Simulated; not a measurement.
# Timings for C2H8GeO3: HF and r²SCAN

C2H8GeO3 (SMILES CC(O)[O][GeH2][OH]) has 14 atoms, and is taken here as neutral and with spin multiplicity 1. A run at the r²SCAN-D4/def2-SVP level (142 basis functions) finished in 3.9 s, on 2 threads of an Arm Neoverse V1.

Neighbour distances include: Ge–O 1.72 to 1.78 Å, C–O 1.39 to 1.40 Å, C–C 1.52 Å, Ge–H 1.50 Å. Single points, computed with an electronic-structure code. Each one ran with 2 threads of an Arm Neoverse V1.

| Method | Basis | Energy (hartree) | HOMO–LUMO gap (eV) | Wall time | Notes |
| --- | --- | --- | --- | --- | --- |
| r²SCAN-D4 | def2-SVP (142 functions) | −2383.07679 | 7.17 | 3.9 s | no search from other starts |
| HF | STO-3G (51 functions) | −2352.78230 | – | 0.36 s |  |

No cost ratio is given, since the runs differ in settings.

The r²SCAN-D4/def2-SVP run was launched with `dft run input.yaml --threads 2 --pin off --max-ram 6090MiB --events-out events.jsonl --progress --plain --runs-dir runs`.

Each time is the wall time of a single run on a shared host, where other jobs can slow it. The times of the program are those of a development build of December 2026. Unless noted, its times include a search for a lower state from other starts. Results belong to these settings; their convergence is not shown here.
